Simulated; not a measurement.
# C6H12CuNO: results and run times by method

C6H12CuNO has 21 atoms, and is taken here with a charge of +1 and with spin multiplicity 2. A run at the PBE-QIDH/def2-TZVP level (365 basis functions) needed 67 s, on 4 threads of an Arm Neoverse V1, building on an earlier run.

Neighbour distances include: Cu–O 1.79 Å, Cu–N 1.80 Å, C–O 1.40 Å, C–N 1.17 Å. Single points, run with an electronic-structure code. Settings: def2-TZVP (365 functions); unrestricted; no search from other starts. Each one ran with 4 threads of an Arm Neoverse V1.
- PBE-D4 (started from an earlier run): 16 s; energy −2005.58067 hartree
- PBE0-D4: 2.8 min; energy −2005.59489 hartree
- PBE-QIDH (17 frozen orbitals; started from an earlier run): 67 s; energy −2005.22877 hartree

No ratio to PBE-D4 is drawn for PBE0-D4 or PBE-QIDH, because of different settings or a start from an earlier run.

The PBE-QIDH run was launched with `dft run in.yaml --threads 4 --pin off --events-out ev --progress --plain --max-ram 6963MiB`.

Times are wall-clock times, each measured once on a host shared with other jobs, which makes it rough. The program was a development build of December 2026, and later builds may differ in speed. Results belong to these settings; their convergence is not shown here.
